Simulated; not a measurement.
# Sn36CSe36 at 2 levels of theory: results, times and hardware

The system is a supercell of composition Sn36CSe36. A run at the HSE06 level (73 atoms, 1×1×1 shifted k mesh) needed 62 s, on one NVIDIA H100 GPU and 4 threads of an AMD EPYC 7R13 (Zen 3). Every run below took under five minutes.

Cell: 73 atoms, edges of 11.812, 12.624 and 13.676 Å, angles of 90°, 27.94 Å³ per atom. Single points with forces, run with an electronic-structure code. Settings: a 1×1×1 shifted k mesh; no spin polarisation. Hardware for each run: one NVIDIA H100 GPU and 4 threads of an AMD EPYC 7R13 (Zen 3).

| Method | Basis | Gap (eV) | Largest force (eV/Å) | Wall time |
| --- | --- | --- | --- | --- |
| r²SCAN | PAW (an earlier set), 500 eV | 1.09 | 0.292 | 6.7 s |
| HSE06 | PAW (an earlier set), 420 eV | 1.44 | 0.341 | 62 s |

No cost ratio is given, since the runs differ in settings.

Times are wall-clock times, each measured once on a shared host, where other jobs can slow it. Other jobs may have used the GPU too. The times of the program are those of a development build of December 2026. Gaps lie between the cell's highest filled and lowest empty level on the k mesh. Results belong to these settings; their convergence is not shown here.
